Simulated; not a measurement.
# Timings for GaICl2: PBE, PBE0 and more

GaICl2 has 4 atoms, and is taken here with a charge of +1 and with spin multiplicity 2. A run at the PBE0-D4/def2-TZVP level (172 basis functions) finished in 11 s, on 4 threads of an Arm Neoverse V1, building on an earlier run.

Neighbour distances: Ga–I 2.45 Å, Ga–Cl 2.13 Å. Single points, computed with an electronic-structure code. Settings: def2-TZVP (172 functions); unrestricted; no search from other starts; core potential; started from an earlier run. Each one ran with 4 threads of an Arm Neoverse V1.
- PBE-D4: 4.1 s; energy −3142.11864 hartree
- r²SCAN-D4: 21 s; energy −3142.83354 hartree
- PBE0-D4: 11 s; energy −3142.24424 hartree

No ratio to PBE-D4 is drawn for r²SCAN-D4 or PBE0-D4, because of a start from an earlier run.

The PBE0-D4 run was launched with `dft run in.yaml --threads 4 --pin off --events-out ev --progress --plain --max-ram 3916MiB`.

Each time is the wall time of a single run on a shared host, where other jobs can slow it. The program was a development build of December 2026, and later builds may differ in speed. Results belong to these settings; their convergence is not shown here.
